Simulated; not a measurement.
What PBE and CCSD(T) cost for CH7AsOSi

CH7AsOSi (SMILES O[SiH2]C[AsH2]) has 11 atoms, and is taken here as neutral and with spin multiplicity 1. A run at the CCSD(T)/def2-TZVPP level (250 basis functions) finished in 3.0 min, on 4 threads of an Arm Neoverse V2.

Neighbour distances include: C–As 1.98 Å, Si–O 1.65 Å, Si–C 1.86 Å, As–H 1.53 Å. Single points, run with an electronic-structure code. Each run used 4 threads of an Arm Neoverse V2.

Method     Basis                       Energy (hartree)  Correlation energy (hartree)  HOMO–LUMO gap (eV)  Dipole (D)  Wall time  Notes
PBE-D4     def2-TZVPP (250 functions)  −2642.38693       –                             5.41                1.58        2.4 s      also forces
r²SCAN-D4  def2-TZVPP (250 functions)  −2642.91544       –                             6.05                1.60        4.8 s      also forces
PBE0-D4    def2-TZVPP (250 functions)  −2642.49138       –                             7.35                –           3.1 s
ωB97M-V    def2-TZVPP (250 functions)  −2642.80803       –                             11.09               1.61        12 s       also forces
ωB97X-V    def2-TZVPP (250 functions)  −2642.72352       –                             11.53               –           8.0 s
B2PLYP     def2-TZVPP (250 functions)  −2642.42858       –                             –                   –           5.5 s      16 frozen orbitals
MP2        def2-QZVPP (483 functions)  −2641.25025       −1.14424                      –                   –           23 s       16 frozen orbitals
CCSD(T)    def2-TZVPP (250 functions)  −2640.93735       −0.89170                      –                   –           3.0 min    16 frozen orbitals

At the same numerical settings on the same kind of machine, r²SCAN-D4/def2-TZVPP took about 2.0 times as long as PBE-D4/def2-TZVPP, and ωB97M-V/def2-TZVPP about 5.0 times. No ratio to PBE-D4/def2-TZVPP is drawn for the other higher levels, since the runs differ in settings.

The CCSD(T)/def2-TZVPP run was launched with:
    dft run in.yaml --threads 4 --pin off --events-out ev --progress --plain --max-ram 10444MiB

Each time is the wall time of a single run on a shared host, where other jobs can slow it. The program was a development build of December 2026, and later builds may differ in speed. Unless noted, its times include a search for a lower state from other starts. Results belong to these settings; their convergence is not shown here.
